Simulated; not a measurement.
# What PBE and r²SCAN cost for Mo2Si5

The system is a crystal of composition Mo2Si5. A run at the r²SCAN level (7 atoms, 6×6×8 k mesh) took 38 s, on 1 thread of an Arm Neoverse V2. Every run below took under five minutes.

Cell: 7 atoms, space group C2/m, edges of 5.277, 5.277 and 4.630 Å, angles of 112°, 112° and 73.6°, 15.62 Å³ per atom. Single points with forces and stress, computed with an electronic-structure code. Settings: a 6×6×8 k mesh; no spin polarisation. Each one ran with 1 thread of an Arm Neoverse V2.

| Method | Basis | Gap (eV) | Pressure (GPa) | Largest force (eV/Å) | Wall time | Notes |
| --- | --- | --- | --- | --- | --- | --- |
| PBE | PAW, 420 eV | none | 0.0 | 0.001 | 2.1 min | also bands on a path, DOS, Bader charges and populations |
| r²SCAN | PAW, 500 eV | none | −2.2 | 0.040 | 38 s |  |

No cost ratio is given, since the runs differ in settings.

The r²SCAN run was launched with `dft run input.yaml --threads 1 --pin off --max-ram 2560MiB --backend cpu --events-out ev --progress --plain --runs-dir out`.

Each time is the wall time of a single run on a shared host, where other jobs can slow it. The times of the program are those of a development build of December 2026. Results belong to these settings; their convergence is not shown here.
